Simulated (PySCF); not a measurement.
# The cost of calculations on C4H7BNP

C4H7BNP (SMILES PBn1cccc1) has 14 atoms, and is taken here as neutral and with spin multiplicity 1. An NMR calculation at the PBE0/pcSseg-1 level (161 basis functions) finished in 23 s in PySCF, on 1 thread of an Intel Xeon Platinum 8488C (Sapphire Rapids). Every run below took under a minute.

Neighbour distances include: B–P 1.89 Å, C–N 1.38 Å, B–N 1.41 Å, C–C 1.36 to 1.42 Å. NMR calculations, run with PySCF 2.14.0 (with in-house routines). Settings: pcSseg-1 (161 functions); density fitting.
- OPBE: 18 s on 1 thread of an Intel Xeon 6975P-C (Granite Rapids); mean C shielding 68.0 ppm, mean H shielding 26.13 ppm, HOMO–LUMO gap 3.34 eV
- PW91 (also field gradients, a triplet excitation and fields on a grid): 25 s on 1 thread of an Intel Xeon 6975P-C (Granite Rapids); mean C shielding 56.4 ppm, mean H shielding 26.19 ppm, HOMO–LUMO gap 3.30 eV
- PBE0 (also field gradients): 23 s on 1 thread of an Intel Xeon Platinum 8488C (Sapphire Rapids); mean C shielding 59.8 ppm, mean H shielding 26.19 ppm, HOMO–LUMO gap 5.20 eV

No ratio to OPBE is drawn for PBE0, since the runs differ in hardware and settings.

Each time is the wall time of a single run on a host shared with other jobs, which makes it rough. Results belong to these settings; their convergence is not shown here.
